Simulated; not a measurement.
The cost of calculations on CH3ClO3W

CH3ClO3W (SMILES C[O][W](=[O])(=[O])[Cl]) has 9 atoms, and is taken here as neutral and with spin multiplicity 1. A run at the CCSD(T)/def2-TZVPP level (264 basis functions) finished in 7.4 min, on 4 threads of an Arm Neoverse V2.

Neighbour distances: W–Cl 2.27 Å, W–O 1.70 to 1.84 Å, C–O 1.41 Å, C–H 1.09 Å. Single points, computed with an electronic-structure code. Settings: core potential. Each run used 4 threads of an Arm Neoverse V2.

Method      Basis                       Energy (hartree)  Correlation energy (hartree)  HOMO–LUMO gap (eV)  Dipole (D)  Wall time  Notes
LDA         def2-TZVPP (264 functions)  −789.68846        –                             4.52                –           1.6 s
revPBE-D4   def2-TZVPP (264 functions)  −793.17091        –                             4.57                –           2.6 s
B97M-V      def2-TZVPP (264 functions)  −793.04514        –                             5.11                –           13 s
r²SCAN-D4   def2-TZVPP (264 functions)  −793.11853        –                             5.00                3.98        6.5 s      also forces
HSE06-D4    def2-TZVPP (264 functions)  −792.75949        –                             6.11                –           4.2 s
PBE0-D4     def2-TZVPP (264 functions)  −792.77975        –                             6.89                –           3.9 s
r²SCAN0-D4  def2-TZVPP (264 functions)  −792.98938        –                             7.21                –           7.0 s
B2PLYP      def2-TZVPP (264 functions)  −792.81760        –                             –                   –           7.5 s      9 frozen orbitals
MP2         def2-QZVPP (469 functions)  −792.15243        −1.73916                      –                   –           18 s       9 frozen orbitals
RPA@PBE     def2-TZVPP (264 functions)  −792.60698        −2.32238                      –                   –           10 s       9 frozen orbitals
CCSD(T)     def2-TZVPP (264 functions)  −792.01751        −1.63030                      –                   –           7.4 min    9 frozen orbitals

With matching settings and hardware, B2PLYP/def2-TZVPP took about 4.8 times as long as LDA/def2-TZVPP, RPA@PBE/def2-TZVPP about 6.5 times and CCSD(T)/def2-TZVPP about 280 times. No ratio to LDA/def2-TZVPP is drawn for r²SCAN-D4/def2-TZVPP or MP2/def2-QZVPP, since the runs differ in settings.

The CCSD(T)/def2-TZVPP run was launched with:
    dft run in.yaml --threads 4 --pin off --events-out ev --progress --plain --max-ram 11315MiB

Times are wall-clock times, each measured once on a shared host, where other jobs can slow it. The program was a development build of December 2026, and later builds may differ in speed. Unless noted, its times include a search for a lower state from other starts. The results hold for the settings shown, and need not be converged.
